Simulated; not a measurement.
CH2LiSi at 2 levels of theory: results, times and hardware

CH2LiSi has 5 atoms, and is taken here with a charge of −1 and with spin multiplicity 1. A run at the r²SCAN-D4/def2-SVPD level (72 basis functions) took 3.3 s, on 1 thread of an AMD EPYC (Zen 3).

Neighbour distances include: Si–C 1.69 Å, Li–Si 2.79 Å, Li–C 2.12 Å, Si–H 1.51 Å. Single points, run with an electronic-structure code. Each one ran with 1 thread of an AMD EPYC (Zen 3).

Method     Basis                     Energy (hartree)  Wall time  Notes
r²SCAN-D4  def2-SVPD (72 functions)  −335.99743        3.3 s      no search from other starts
HF         STO-3G (21 functions)     −331.19045        0.24 s

No cost ratio is given, since the runs differ in settings.

The r²SCAN-D4/def2-SVPD run was launched with:
    dft run input.yaml --threads 1 --pin off --max-ram 2610MiB --events-out events.jsonl --progress --plain --runs-dir runs

Each time is the wall time of a single run on a shared host, where other jobs can slow it. The times of the program are those of a development build of December 2026. Unless noted, its times include a search for a lower state from other starts. Results belong to these settings; their convergence is not shown here.
